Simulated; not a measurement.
# CH3S2: results and run times by method

CH3S2 (SMILES [S-]CS) has 6 atoms, and is taken here with a charge of −1 and with spin multiplicity 1. A run at the CCSD(T)/def2-TZVPPD level (190 basis functions) took 25 s, on 2 threads of an AMD EPYC 9B14.

Neighbour distances: C–S 1.78 to 1.86 Å, S–H 1.34 Å, C–H 1.09 to 1.10 Å. Single points, run with an electronic-structure code. Settings: def2-TZVPPD (190 functions). Each run used 2 threads of an AMD EPYC 9B14.
- PBE-D4: 1.4 s; energy −835.98223 hartree
- r²SCAN-D4: 2.6 s; energy −836.29206 hartree
- B3LYP-D4: 2.0 s; energy −836.42003 hartree
- PBE0-D4: 2.0 s; energy −836.04843 hartree, HOMO–LUMO gap 3.87 eV
- ωB97M-V: 5.5 s; energy −836.30452 hartree
- CCSD(T) (11 frozen orbitals): 25 s; energy −835.33926 hartree, correlation energy −0.61363 hartree

With matching settings and hardware, r²SCAN-D4 took about 1.9 times as long as PBE-D4, ωB97M-V about 4.1 times and CCSD(T) about 19 times.

The CCSD(T) run was launched with `dft run in.yaml --threads 2 --pin off --events-out ev --progress --plain --max-ram 4352MiB`.

Times are wall-clock times, each measured once on a host shared with other jobs, which makes it rough. The program was a development build of December 2026, and later builds may differ in speed. Unless noted, its times include a search for a lower state from other starts. The results hold for the settings shown, and need not be converged.
